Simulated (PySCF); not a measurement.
# C2H3O2 at 7 levels of theory: results, times and hardware

C2H3O2 (SMILES CO[C-]=O) has 7 atoms, and is taken here with a charge of −1 and with spin multiplicity 1. A run at the CCSD(T)/aug-cc-pVDZ level (119 basis functions) took 1.7 min in PySCF, on 4 threads of an Arm Neoverse V1. Every run below took under five minutes.

Neighbour distances: C–O 1.21 to 1.56 Å, C–H 1.10 Å. Single points, computed with PySCF 2.14.0. Each run used 4 threads of an Arm Neoverse V1.

| Method | Basis | Energy (hartree) | Correlation energy (hartree) | HOMO–LUMO gap (eV) | Wall time |
| --- | --- | --- | --- | --- | --- |
| PBE | def2-TZVPD (181 functions) | −228.28577 | – | 2.24 | 13 s |
| B3LYP | aug-cc-pVTZ (253 functions) | −228.53916 | – | 2.55 | 31 s |
| PBE0 | def2-TZVPD (181 functions) | −228.27843 | – | 3.96 | 14 s |
| MP2 | aug-cc-pVTZ (253 functions) | −228.13709 | −0.89386 | – | 23 s |
| CCSD(T) | aug-cc-pVDZ (119 functions) | −227.93809 | −0.74913 | – | 1.7 min |

On like hardware and at like settings, PBE0/def2-TZVPD took about 1.1 times as long as PBE/def2-TZVPD. No ratio to PBE/def2-TZVPD is drawn for B3LYP/aug-cc-pVTZ, MP2/aug-cc-pVTZ or CCSD(T)/aug-cc-pVDZ, since the runs differ in settings. The highest filled level lies above zero in at least one run, where the extra charge is then held only by the finite basis.

Another geometry was used too. Neighbour distances: C–O 1.21 to 1.59 Å, C–H 1.11 to 1.12 Å. Single points, computed with PySCF 2.14.0 (with in-house routines). Settings: ma-def2-TZVP (158 functions); density fitting. Each run used 1 thread of an Arm Neoverse N1.

| Method | Energy (hartree) | HOMO–LUMO gap (eV) | Wall time |
| --- | --- | --- | --- |
| BLYP-D3(BJ) | −228.50136 | 2.01 | 12 s |
| M06-L | −228.49675 | 2.38 | 22 s |

No ratio is drawn from the two times, since the runs differ in settings. The highest filled level lies above zero in at least one run, where the extra charge is then held only by the finite basis.

The CCSD(T)/aug-cc-pVDZ run was launched with `OMP_NUM_THREADS=4 python run.py`.

Each time is the wall time of a single run on a shared host, where other jobs can slow it. The results hold for the settings shown, and need not be converged.
